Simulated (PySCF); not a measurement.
# The cost of calculations on C4H12P2S

C4H12P2S (SMILES CP(C)P(C)(C)=S) has 19 atoms, and is taken here as neutral and with spin multiplicity 1. An NMR calculation at the B3LYP/pcSseg-1 level (200 basis functions) took 31 s in PySCF, on 1 thread of an Arm Neoverse V1. Every run below took under a minute.

Neighbour distances: P–S 1.96 Å, P–P 2.23 Å, C–P 1.82 to 1.85 Å, C–H 1.10 Å. NMR calculations, computed with PySCF 2.14.0 (with in-house routines). Settings: pcSseg-1 (200 functions); density fitting. Each one ran with 1 thread of an Arm Neoverse V1.
- B97-D: 44 s; mean C shielding 161.7 ppm, mean H shielding 30.19 ppm, HOMO–LUMO gap 4.40 eV
- OPBE: 46 s; mean C shielding 169.2 ppm, mean H shielding 30.03 ppm, HOMO–LUMO gap 4.46 eV
- B3LYP: 31 s; mean C shielding 162.4 ppm, mean H shielding 30.22 ppm, HOMO–LUMO gap 5.83 eV
- LC-ωPBE: 56 s; mean C shielding 174.2 ppm, mean H shielding 30.20 ppm, HOMO–LUMO gap 10.85 eV
- mPW1PW91: 30 s; mean C shielding 167.4 ppm, mean H shielding 30.15 ppm, HOMO–LUMO gap 6.25 eV

At the same numerical settings on the same kind of machine, B3LYP took about 0.71 times as long as B97-D. A ratio under one can come from fewer iterations or a quieter host.

Each time is the wall time of a single run on a shared host, where other jobs can slow it. Results belong to these settings; their convergence is not shown here.
